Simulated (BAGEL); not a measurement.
# BSiH2Cl2: results and run times by method

BSiH2Cl2 has 6 atoms, and is taken here with a charge of +1 and with spin multiplicity 1. A run at the B3LYP/cc-pVDZ level (78 basis functions) finished in 7.2 s in BAGEL, on 1 thread of an Arm Neoverse V1. Every run below took under ten seconds.

Neighbour distances: B–Cl 1.76 Å, B–Si 1.90 Å, Si–H 1.46 Å. Single points, run with BAGEL 1.2.2. Settings: cc-pVDZ (78 functions); density fitting with qzvpp-jkfit. Each run used 1 thread of an Arm Neoverse V1.
- HF: 1.4 s; energy −1233.53639 hartree, HOMO–LUMO gap 10.07 eV
- B3LYP: 7.2 s; energy −1235.72338 hartree, HOMO–LUMO gap 3.20 eV
- PBE0: 6.6 s; energy −1235.21342 hartree, HOMO–LUMO gap 3.67 eV

No ratio to HF is drawn for B3LYP or PBE0, because of a very short run.

The B3LYP run was launched with `BAGEL_NUM_THREADS=1 BAGEL input.json > input.out`.

Each time is the wall time of a single run on a shared host, where other jobs can slow it. Results belong to these settings; their convergence is not shown here.
